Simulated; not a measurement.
# CH5AlB2: results and run times by method

CH5AlB2 has 9 atoms, and is taken here as neutral and with spin multiplicity 1. A run at the CCSD(T)/def2-TZVPP level (205 basis functions) finished in 70 s, on 2 threads of an Arm Neoverse V1. Every run below took under five minutes.

Neighbour distances include: Al–C 1.83 Å, Al–B 2.05 to 2.14 Å, B–C 1.47 Å, B–B 1.78 Å. Single points, run with an electronic-structure code. Settings: def2-TZVPP (205 functions). Each one ran with 2 threads of an Arm Neoverse V1.

| Method | Energy (hartree) | Correlation energy (hartree) | HOMO–LUMO gap (eV) | Wall time | Notes |
| --- | --- | --- | --- | --- | --- |
| PBE-D4 | −332.91806 | – | – | 2.8 s |  |
| r²SCAN-D4 | −333.10393 | – | – | 6.0 s |  |
| B3LYP-D4 | −333.23002 | – | – | 3.9 s |  |
| PBE0-D4 | −332.95319 | – | 3.85 | 3.9 s |  |
| ωB97M-V | −333.11070 | – | – | 14 s |  |
| CCSD(T) | −332.51314 | −0.53989 | – | 70 s | 8 frozen orbitals |

On like hardware and at like settings, r²SCAN-D4 took about 2.1 times as long as PBE-D4, ωB97M-V about 5.0 times and CCSD(T) about 25 times.

The CCSD(T) run was launched with `dft run in.yaml --threads 2 --pin off --events-out ev --progress --plain --max-ram 4352MiB`.

Each time is the wall time of a single run on a host shared with other jobs, which makes it rough. The program was a development build of December 2026, and later builds may differ in speed. Unless noted, its times include a search for a lower state from other starts. The results hold for the settings shown, and need not be converged.
